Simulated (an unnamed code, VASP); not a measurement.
# How long does HSE06 take for LuF?

The system is a crystal of composition LuF. A run at the HSE06 level (2 atoms, 4×4×4 k mesh) took 15 min in VASP, with 1 MPI rank on an Intel Xeon.

Cell: 2 atoms, space group Fm-3m, edges of 3.748 Å, angles of 60°, 18.62 Å³ per atom. Single point, run with VASP 6.6.1. Settings: plane waves to 520 eV with PAW (F, Lu); a 4×4×4 k mesh; no spin polarisation. HSE06 took 15 min with 1 MPI rank on an Intel Xeon. Result: no gap, pressure −5.8 GPa.

The time of HSE06 includes a first step with PBE, which took 7.5 s.

Starting cell: 2 atoms, space group Fm-3m, edges of 3.678 Å, angles of 60°, 17.58 Å³ per atom. Relaxation of cell and atoms, computed with the unnamed code. Settings: plane waves to 420 eV with PAW; a 6×6×6 k mesh; no spin polarisation; PBE. Result: relaxed volume 16.92 Å³/atom, no gap.

Each step of the HSE06 run was launched with `mpirun -np 1 vasp_std > vasp.out`.

Each time is the wall time of a single run on a host shared with other jobs, which makes it rough. The unnamed code was a development build of December 2026. The 4×4×4 mesh is coarse, and a denser one would cost more. The results hold for the settings shown, and need not be converged.
